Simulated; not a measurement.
C5H10N: results and run times by method

C5H10N (SMILES CC#[N+]CCC) has 16 atoms, and is taken here with a charge of +1 and with spin multiplicity 1. A run at the CCSD(T)/def2-SVP level (134 basis functions) finished in 20 s, on 4 threads of an Arm Neoverse V1.

Neighbour distances: C–N 1.15 to 1.44 Å, C–C 1.45 to 1.54 Å, C–H 1.10 Å. Single points, computed with an electronic-structure code. Hardware for each run: 4 threads of an Arm Neoverse V1.

Method   Basis                       Energy (hartree)  Correlation energy (hartree)  Wall time  Notes
MP2      def2-TZVPP (326 functions)  −250.48753        −1.02401                      6.3 s      6 frozen orbitals
CCSD(T)  def2-SVP (134 functions)    −250.12611        −0.93902                      20 s       6 frozen orbitals

No ratio is drawn from the two times, since the runs differ in settings.

Another geometry was used too. Neighbour distances: C–N 1.15 to 1.38 Å, C–C 1.40 to 1.54 Å, C–H 1.09 Å. Single point, computed with an electronic-structure code. Settings: def2-SVP (134 functions); no search from other starts. r²SCAN-D4 took 1.7 s on 4 threads of an Arm Neoverse V1. Result: energy −250.68724 hartree.

The CCSD(T)/def2-SVP run was launched with:
    dft run input.yaml --threads 4 --pin off --max-ram 7830MiB --events-out events.jsonl --progress --plain --runs-dir runs

Times are wall-clock times, each measured once on a host shared with other jobs, which makes it rough. The program was a development build of December 2026, and later builds may differ in speed. Unless noted, its times include a search for a lower state from other starts. The results hold for the settings shown, and need not be converged.
